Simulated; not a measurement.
SnH2Se2Cl2 at 2 levels of theory: results, times and hardware

SnH2Se2Cl2 (SMILES Cl[Se][SnH]([Cl])[SeH]) has 7 atoms, and is taken here as neutral and with spin multiplicity 1. A run at the r²SCAN-D4/def2-SVP level (136 basis functions) needed 2.8 s, on 2 threads of an Intel Xeon Platinum 8488C (Sapphire Rapids). Every run below took under ten seconds.

Neighbour distances include: Sn–Se 2.55 to 2.61 Å, Sn–Cl 2.33 Å, Se–Cl 2.12 Å, Sn–H 1.79 Å. Single points, computed with an electronic-structure code. Hardware for each run: 2 threads of an Intel Xeon Platinum 8488C (Sapphire Rapids).

Method     Basis                     Energy (hartree)  HOMO–LUMO gap (eV)  Wall time  Notes
r²SCAN-D4  def2-SVP (136 functions)  −5938.23612       2.78                2.8 s      no search from other starts; core potential
HF         STO-3G (83 functions)     −11620.91045      –                   1.5 s

No cost ratio is given, since the runs differ in settings.

The r²SCAN-D4/def2-SVP run was launched with:
    dft run input.yaml --threads 2 --pin off --max-ram 6090MiB --events-out events.jsonl --progress --plain --runs-dir runs

Times are wall-clock times, each measured once on a host shared with other jobs, which makes it rough. The program was a development build of December 2026, and later builds may differ in speed. Unless noted, its times include a search for a lower state from other starts. The results hold for the settings shown, and need not be converged.
